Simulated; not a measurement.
Timings for BSnH2Cl: r²SCAN, CCSD(T) and more

BSnH2Cl (SMILES [BH2][Sn][Cl]) has 5 atoms, and is taken here as neutral and with spin multiplicity 3, which need not be its ground state. A run at the CCSD(T)/def2-TZVPP level (151 basis functions) took 9.7 min, on 1 thread of an Intel Xeon at 2.5 GHz (Skylake/Cascade Lake). Every run below took under ten minutes.

Neighbour distances: Sn–Cl 2.38 Å, B–Sn 2.24 Å, B–H 1.17 Å. Single points, run with an electronic-structure code. Settings: unrestricted. Each run used 1 thread of an Intel Xeon at 2.5 GHz (Skylake/Cascade Lake).

Method     Basis                    Energy (hartree)  Wall time  Notes
r²SCAN-D4  def2-SVP (68 functions)  −700.39166        4.8 s      no search from other starts; core potential
HF         STO-3G (43 functions)    −6443.41171       2.5 s

No ratio is drawn from the two times, since the runs differ in settings.

Another geometry was used too. Neighbour distances: Sn–Cl 2.38 Å, B–Sn 2.22 Å, B–H 1.20 Å. Single point, run with an electronic-structure code. Settings: def2-TZVPP (151 functions); unrestricted; core potential. CCSD(T) (10 frozen orbitals) took 9.7 min on 1 thread of an Intel Xeon at 2.5 GHz (Skylake/Cascade Lake). Result: energy −699.34246 hartree, correlation energy −0.62815 hartree.

The CCSD(T)/def2-TZVPP run was launched with:
    dft run input.yaml --threads 1 --pin off --max-ram 2610MiB --events-out events.jsonl --progress --plain --runs-dir runs

Times are wall-clock times, each measured once on a shared host, where other jobs can slow it. The program was a development build of December 2026, and later builds may differ in speed. Unless noted, its times include a search for a lower state from other starts. The results hold for the settings shown, and need not be converged.
